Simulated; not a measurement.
# CH5AlGeSi at 3 levels of theory: results, times and hardware

CH5AlGeSi has 9 atoms, and is taken here as neutral and with spin multiplicity 1. A run at the CCSD(T)/def2-SVP level (107 basis functions) took 17 s, on 2 threads of an Intel Xeon at 2.5 GHz (Skylake/Cascade Lake).

Neighbour distances include: Ge–Si 2.35 Å, Al–Ge 2.67 Å, Al–Si 2.52 Å, Si–C 1.89 Å. Single points, computed with an electronic-structure code. Hardware for each run: 2 threads of an Intel Xeon at 2.5 GHz (Skylake/Cascade Lake).
- PBE0 (def2-TZVPD, 222 functions; also forces): 19 s; energy −2649.49568 hartree, HOMO–LUMO gap 4.02 eV, dipole 1.36 D
- MP2 (def2-TZVPP, 233 functions; 20 frozen orbitals): 18 s; energy −2647.59651 hartree, correlation energy −0.61954 hartree
- CCSD(T) (def2-SVP, 107 functions; 20 frozen orbitals): 17 s; energy −2647.06962 hartree, correlation energy −0.58860 hartree

No ratio to PBE0/def2-TZVPD is drawn for MP2/def2-TZVPP or CCSD(T)/def2-SVP, since the runs differ in settings.

The CCSD(T)/def2-SVP run was launched with `dft run input.yaml --threads 2 --pin off --max-ram 4350MiB --events-out events.jsonl --progress --plain --runs-dir runs`.

Each time is the wall time of a single run on a host shared with other jobs, which makes it rough. The program was a development build of December 2026, and later builds may differ in speed. Unless noted, its times include a search for a lower state from other starts. Results belong to these settings; their convergence is not shown here.
